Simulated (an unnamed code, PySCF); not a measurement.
# Timings for InH2OBr: PBE, CCSD(T) and more

InH2OBr (SMILES [OH][InH][Br]) has 5 atoms, and is taken here as neutral and with spin multiplicity 1. A run at the CCSD(T)/def2-TZVPP level (157 basis functions) took 23 s in the unnamed code, on 4 threads of an Intel Xeon Platinum 8375C (Ice Lake).

Neighbour distances: In–Br 2.45 Å, In–O 1.97 Å, In–H 1.70 Å, O–H 0.96 Å. Single points, computed with the unnamed code. Settings: def2-TZVPP (157 functions); core potential. Hardware for each run: 4 threads of an Intel Xeon Platinum 8375C (Ice Lake).

| Method | Energy (hartree) | Correlation energy (hartree) | HOMO–LUMO gap (eV) | Wall time | Notes |
| --- | --- | --- | --- | --- | --- |
| PBE-D4 | −2840.35248 | – | – | 0.95 s |  |
| r²SCAN-D4 | −2840.83681 | – | – | 1.6 s |  |
| B3LYP-D4 | −2840.91813 | – | – | 1.6 s |  |
| PBE0-D4 | −2840.43891 | – | 6.62 | 1.4 s |  |
| ωB97M-V | −2840.59483 | – | – | 3.9 s |  |
| CCSD(T) | −2838.59058 | −0.83363 | – | 23 s | 14 frozen orbitals |

With matching settings and hardware, ωB97M-V took about 2.4 times as long as r²SCAN-D4, and CCSD(T) about 14 times.

Neighbour distances: In–Br 2.45 Å, In–O 1.97 Å, In–H 1.70 Å, O–H 0.96 Å. Single points with forces, computed with PySCF 2.14.0. Hardware for each run: 1 thread of an Intel Xeon at 2.7 GHz.

| Method | Basis | Energy (hartree) | Correlation energy (hartree) | HOMO–LUMO gap (eV) | Dipole (D) | Notes |
| --- | --- | --- | --- | --- | --- | --- |
| PBE | 3-21G (66 functions) | −8354.02296 | – | 4.45 | 3.64 |  |
| r²SCAN | STO-3G (52 functions) | −8306.55990 | – | 4.59 | 3.10 |  |
| HF | def2-SVP (82 functions) | −2837.33044 | – | 12.08 | 3.89 | core potential |
| PBE0 | def2-SVP (82 functions) | −2840.01222 | – | 6.61 | 3.46 | core potential |
| MP2 | def2-SVPD (112 functions) | −2837.88158 | −0.53554 | – | – | 14 frozen orbitals; core potential |

The CCSD(T)/def2-TZVPP run was launched with `dft run in.yaml --threads 4 --pin off --events-out ev --progress --plain --max-ram 8704MiB`.

Each time is the wall time of a single run on a host shared with other jobs, which makes it rough. The unnamed code was a development build of December 2026, and later builds may differ in speed. Unless noted, its times include a search for a lower state from other starts. Results belong to these settings; their convergence is not shown here.
